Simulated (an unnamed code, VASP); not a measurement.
# How long does r²SCAN take for YRu2?

The system is a crystal of composition YRu2. A run at the r²SCAN level (6 atoms, 8×8×8 k mesh) finished in 7.0 min in VASP, with 1 MPI rank on an Intel Xeon Platinum 8375C (Ice Lake).

Starting cell: 6 atoms, space group Fd-3m, edges of 5.322 Å, angles of 60°, 17.76 Å³ per atom. Relaxation of cell and atoms, run with the unnamed code. Settings: plane waves to 420 eV with PAW; a 10×10×10 k mesh; no spin polarisation; PBE. Result: relaxed volume 17.90 Å³/atom, no gap.

Another cell: 6 atoms, space group Fd-3m, edges of 5.235 Å, angles of 60°, 16.90 Å³ per atom. Single point, run with VASP 6.6.1. Settings: plane waves to 550 eV with PAW (Ru_pv, Y_sv); an 8×8×8 k mesh; no spin polarisation. r²SCAN took 7.0 min with 1 MPI rank on an Intel Xeon Platinum 8375C (Ice Lake). Result: no gap, pressure 8.9 GPa.

The time of r²SCAN includes a first step with PBE, which took 2.2 min.

Each step of the r²SCAN run was launched with `mpirun -np 1 vasp_std > vasp.out`.

Times are wall-clock times, each measured once on a shared host, where other jobs can slow it. The results hold for the settings shown, and need not be converged.
